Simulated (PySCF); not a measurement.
# C6H9O: results and run times by method

C6H9O (SMILES C=C([O-])C1(C)CC1) has 16 atoms, and is taken here with a charge of −1 and with spin multiplicity 1. A TDDFT calculation at the PBE0/def2-SVPD level (215 basis functions) needed 57 s in PySCF, on 1 thread of an Arm Neoverse N1. Every run below took under five minutes.

Neighbour distances: C–O 1.27 Å, C–C 1.36 to 1.55 Å, C–H 1.08 to 1.09 Å. TDDFT calculations with polarisability, computed with PySCF 2.14.0 (with in-house routines). Settings: def2-SVPD (215 functions); density fitting. Each one ran with 1 thread of an Arm Neoverse N1.
- revPBE (1 singlet): 62 s; lowest singlet excitation 2.42 eV, HOMO–LUMO gap 2.41 eV
- PBE0 (6 singlets and 2 triplets): 57 s; lowest singlet excitation 3.31 eV, HOMO–LUMO gap 4.12 eV

No cost ratio is given, since the runs differ in settings.

Each time is the wall time of a single run on a host shared with other jobs, which makes it rough. Results belong to these settings; their convergence is not shown here.
